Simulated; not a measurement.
# Timings for Sr8Hf7O24: PBEsol and HSE06

The system is a supercell of composition Sr8Hf7O24 with a charge of −4 per cell. A run at the HSE06 level (39 atoms, 1×1×1 shifted k mesh) needed 13 s, on one NVIDIA GB300 GPU and 8 threads of an Arm Neoverse V2. Every run below took under a minute.

Cell: 39 atoms, edges of 8.211 Å, angles of 90°, 14.20 Å³ per atom. Single point with forces, populations and analysis of states, run with an electronic-structure code. Settings: plane waves to 420 eV with PAW; a 1×1×1 shifted k mesh; no spin polarisation; symmetry off. HSE06 took 13 s on one NVIDIA GB300 GPU and 8 threads of an Arm Neoverse V2. Result: gap 5.77 eV, largest force 0.213 eV/Å.

Starting cell: 39 atoms, edges of 8.211 Å, angles of 90°, 14.20 Å³ per atom. Its atoms' positions may differ from those above. Relaxation of the atoms, run with an electronic-structure code. Further output: populations. Settings: plane waves to 420 eV with PAW; a 1×1×1 shifted k mesh; no spin polarisation; symmetry off. PBEsol took 13 s on one NVIDIA GB300 GPU and 8 threads of an Arm Neoverse V2. Result: gap 4.03 eV.

The HSE06 run was launched with `dft run in.yaml --threads 8 --pin off --max-ram 118750MiB --runs-dir r --events-out ev --progress --plain --backend cuda --devices 0,`.

Times are wall-clock times, each measured once on a shared host, where other jobs can slow it. Other jobs may have used the GPU too. The program was a development build of December 2026, and later builds may differ in speed. Gaps lie between the cell's highest filled and lowest empty level on the k mesh. The 1×1×1 mesh is coarse, and a denser one would cost more. The results hold for the settings shown, and need not be converged.
